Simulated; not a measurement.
# Ga12NHO17: results and run times by method

The system is a supercell of composition Ga12NHO17 with a charge of +1 per cell. A run at the HSE06 level (31 atoms, 1×1×1 shifted k mesh) took 1.7 min, on 8 threads of an Arm Neoverse V1, building on an earlier run. Every run below took under five minutes.

Cell: 31 atoms, edges of 9.250, 5.877 and 6.416 Å, angles of 103.3°, 103.9° and 90°, 10.61 Å³ per atom. Single points with forces, run with an electronic-structure code. Settings: a 1×1×1 shifted k mesh; spin-polarised; total moment held. Each run used 8 threads of an Arm Neoverse V1.
- PBE (plane waves to 550 eV with PAW (an earlier set)): 8.9 s; gap 0.53 eV, largest force 0.024 eV/Å, net moment 1.00 μB
- r²SCAN (plane waves to 500 eV with PAW (an earlier set)): 13 s; gap 1.06 eV, largest force 0.377 eV/Å, net moment 1.00 μB
- HSE06 (plane waves to 420 eV with PAW (an earlier set); started from an earlier run; also populations, field gradients and analysis of states): 1.7 min; gap 2.22 eV, largest force 0.583 eV/Å, net moment 1.00 μB

No ratio to PBE is drawn for r²SCAN or HSE06, since the runs differ in settings. At one k point in this cell, the results of HSE06 may be off.

The HSE06 run was launched with `dft run input.yaml --threads 8 --pin off --max-ram 18841MiB --backend cpu --events-out ev --progress --plain --runs-dir out`.

Times are wall-clock times, each measured once on a host shared with other jobs, which makes it rough. The program was a development build of December 2026, and later builds may differ in speed. With spin, its times can include a search for a lower state. Gaps lie between the cell's highest filled and lowest empty level on the k mesh. The 1×1×1 mesh is coarse, and a denser one would cost more. The results hold for the settings shown, and need not be converged.
